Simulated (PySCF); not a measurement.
# C2F6Se: results and run times by method

C2F6Se (SMILES FC(F)(F)[Se]C(F)(F)F) has 9 atoms, and is taken here as neutral and with spin multiplicity 1. An NMR calculation at the PBE0/pcSseg-1 level (177 basis functions) took 74 s in PySCF, on 1 thread of an Intel Xeon at 2.5 GHz. Every run below took under five minutes.

Neighbour distances: C–Se 1.97 Å, C–F 1.32 to 1.33 Å. NMR calculations, computed with PySCF 2.14.0 (with in-house routines). Settings: pcSseg-1 (177 functions); density fitting. Each run used 1 thread of an Intel Xeon at 2.5 GHz.
- KT2: 71 s; mean C shielding 43.7 ppm, HOMO–LUMO gap 4.45 eV
- PBE0 (also field gradients and fields on a grid): 74 s; mean C shielding 45.1 ppm, HOMO–LUMO gap 6.73 eV

No ratio is drawn from the two times, since the runs differ in settings.

Times are wall-clock times, each measured once on a shared host, where other jobs can slow it. The results hold for the settings shown, and need not be converged.
